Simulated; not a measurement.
# C4H8: results and run times by method

C4H8 has 12 atoms, and is taken here with a charge of +1 and with spin multiplicity 2. A run at the MP2/def2-QZVPP level (464 basis functions) took 53 s, on 4 threads of an Intel Xeon at 2.5 GHz (Skylake/Cascade Lake).

Neighbour distances: C–C 1.40 to 1.51 Å, C–H 1.08 to 1.13 Å. Single points, computed with an electronic-structure code. Settings: unrestricted. Each one ran with 4 threads of an Intel Xeon at 2.5 GHz (Skylake/Cascade Lake).

| Method | Basis | Energy (hartree) | Correlation energy (hartree) | Wall time | Notes |
| --- | --- | --- | --- | --- | --- |
| LDA | def2-TZVPP | −155.42006 | – | 8.5 s |  |
| PBE-D4 | def2-TZVPP | −156.71446 | – | 13 s |  |
| r²SCAN-D4 | def2-TZVPP | −156.83581 | – | 13 s |  |
| B3LYP-D4 | def2-TZVPP | −156.95315 | – | 13 s |  |
| PBE0-D4 | def2-SVP (96 functions) | −156.56875 | – | 4.5 s |  |
| ωB97M-V | def2-TZVPP | −156.83700 | – | 22 s |  |
| B2PLYP | def2-TZVPP | −156.77676 | – | 17 s | 4 frozen orbitals |
| MP2 | def2-QZVPP (464 functions) | −156.54047 | −0.66428 | 53 s | 4 frozen orbitals |
| CCSD(T) | def2-TZVPP | −156.57088 | −0.70216 | 23 min | 4 frozen orbitals |

No ratio to PBE-D4/def2-TZVPP is drawn for the higher levels, because of different settings or searches for a lower state.

Another geometry was used too. Neighbour distances: C–C 1.33 to 1.52 Å, C–H 1.08 to 1.10 Å. Single point, run with an electronic-structure code. Settings: STO-3G (28 functions); unrestricted; density fitting; low accuracy setting. CCSDT (4 frozen orbitals) took 9.9 s on 1 thread of an Arm Neoverse V1. Result: energy −154.22901 hartree, correlation energy −0.25389 hartree.

The MP2/def2-QZVPP run was launched with `dft run input.yaml --threads 4 --pin off --max-ram 10240MiB --backend cpu --events-out ev --progress --plain --runs-dir out`.

Each time is the wall time of a single run on a shared host, where other jobs can slow it. The program was a development build of December 2026, and later builds may differ in speed. Unless noted, its times include a search for a lower state from other starts. The results hold for the settings shown, and need not be converged.
